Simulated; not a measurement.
# How long does r²SCAN take for HgTe?

The system is a periodic cell of composition HgTe. A run at the r²SCAN level (128 atoms, 1×1×1 k mesh) finished in 17 s, on one NVIDIA GB200 GPU and 8 threads of an Arm Neoverse V2. Every run below took under a minute.

Cell: 128 atoms, edges of 18.411 Å, angles of 60°, 34.48 Å³ per atom. Single point with forces, populations and analysis of states, computed with an electronic-structure code. Settings: plane waves to 500 eV with PAW; a 1×1×1 k mesh; no spin polarisation. r²SCAN took 17 s on one NVIDIA GB200 GPU and 8 threads of an Arm Neoverse V2. Result: no gap, largest force 0.078 eV/Å.

Starting cell: 128 atoms, space group F-43m, edges of 18.414 Å, angles of 60°, 34.49 Å³ per atom. Relaxation of the atoms and part of the cell, run with an electronic-structure code. Further output: populations. Settings: plane waves to 420 eV with PAW; a 1×1×1 shifted k mesh; no spin polarisation. PBEsol took 8.4 s on one NVIDIA GB200 GPU and 8 threads of an Arm Neoverse V2. Result: relaxed volume 34.48 Å³/atom, gap 0.77 eV.

The r²SCAN run was launched with `dft run in.yaml --threads 8 --pin off --max-ram 118750MiB --runs-dir r --events-out ev --progress --plain --backend cuda --devices 0, --max-vram 170GiB`.

Times are wall-clock times, each measured once on a shared host, where other jobs can slow it. Other jobs may have used the GPU too. The program was a development build of December 2026, and later builds may differ in speed. Gaps are read on the k mesh, which can miss the band edges. The results hold for the settings shown, and need not be converged.
